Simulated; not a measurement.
# Sr2RuO4: results and run times by method

The system is a crystal of composition Sr2RuO4. A run at the r²SCAN level (7 atoms, 4×4×6 k mesh) needed 3.0 min, on 2 threads of an Arm Neoverse V1. Every run below took under five minutes.

Starting cell: 7 atoms, space group I4/mmm, edges of 6.916 Å, angles of 147.5°, 147.5° and 46.6°, 13.60 Å³ per atom. Relaxations of cell and atoms, run with an electronic-structure code. Settings: plane waves to 420 eV with PAW (an earlier set); a 7×7×7 k mesh; no spin polarisation. Each one ran with 2 threads of an Arm Neoverse V1.

| Method | Relaxed volume (Å³/atom) | Gap (eV) | Wall time |
| --- | --- | --- | --- |
| LDA | 12.91 | none | 40 s |
| PBE | 13.86 | none | 48 s |

No cost ratio is given, because of possibly different numbers of steps.

Another cell: 7 atoms, space group I4/mmm, edges of 6.936 Å, angles of 147.6°, 147.6° and 46.5°, 13.63 Å³ per atom. Single point with forces, stress and fields on a grid, computed with an electronic-structure code. Settings: plane waves to 500 eV with PAW; a 4×4×6 k mesh; spin-polarised; symmetry off. r²SCAN took 3.0 min on 2 threads of an Arm Neoverse V1. Result: no gap, pressure 1.2 GPa, largest force 0.109 eV/Å, net moment 1.98 μB.

The r²SCAN run was launched with `dft run input.yaml --threads 2 --pin off --max-ram 5120MiB --backend cpu --events-out ev --progress --plain --runs-dir out`.

Each time is the wall time of a single run on a shared host, where other jobs can slow it. The times of the program are those of a development build of December 2026. The results hold for the settings shown, and need not be converged.
